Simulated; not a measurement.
Timings for CH7N3O: r²SCAN, CCSD(T) and more

CH7N3O (SMILES NNC(N)O) has 12 atoms, and is taken here as neutral and with spin multiplicity 1. A run at the CCSD(T)/def2-SVP level (105 basis functions) finished in 12 s, on 2 threads of an Arm Neoverse V1. Every run below took under a minute.

Neighbour distances include: C–O 1.42 Å, N–N 1.43 Å, C–N 1.45 Å, O–H 0.97 Å. Single points, run with an electronic-structure code. Hardware for each run: 2 threads of an Arm Neoverse V1.

Method   Basis                       Energy (hartree)  Correlation energy (hartree)  HOMO–LUMO gap (eV)  Dipole (D)  Wall time  Notes
PBE0     def2-TZVPD (251 functions)  −281.56706        –                             7.31                1.50        8.4 s      also forces
MP2      def2-TZVPP (253 functions)  −281.28483        −1.05467                      –                   –           6.0 s      5 frozen orbitals
CCSD(T)  def2-SVP (105 functions)    −280.80262        −0.90693                      –                   –           12 s       5 frozen orbitals

No ratio to PBE0/def2-TZVPD is drawn for MP2/def2-TZVPP or CCSD(T)/def2-SVP, since the runs differ in settings.

Another geometry was used too. Neighbour distances include: C–O 1.40 Å, N–N 1.46 Å, C–N 1.44 to 1.45 Å, O–H 0.96 Å. Single point, computed with an electronic-structure code. Settings: def2-SVP (105 functions); no search from other starts. r²SCAN-D4 took 1.9 s on 2 threads of an Arm Neoverse V1. Result: energy −281.37802 hartree.

The CCSD(T)/def2-SVP run was launched with:
    dft run input.yaml --threads 2 --pin off --max-ram 4350MiB --events-out events.jsonl --progress --plain --runs-dir runs

Times are wall-clock times, each measured once on a host shared with other jobs, which makes it rough. The times of the program are those of a development build of December 2026. Unless noted, its times include a search for a lower state from other starts. Results belong to these settings; their convergence is not shown here.
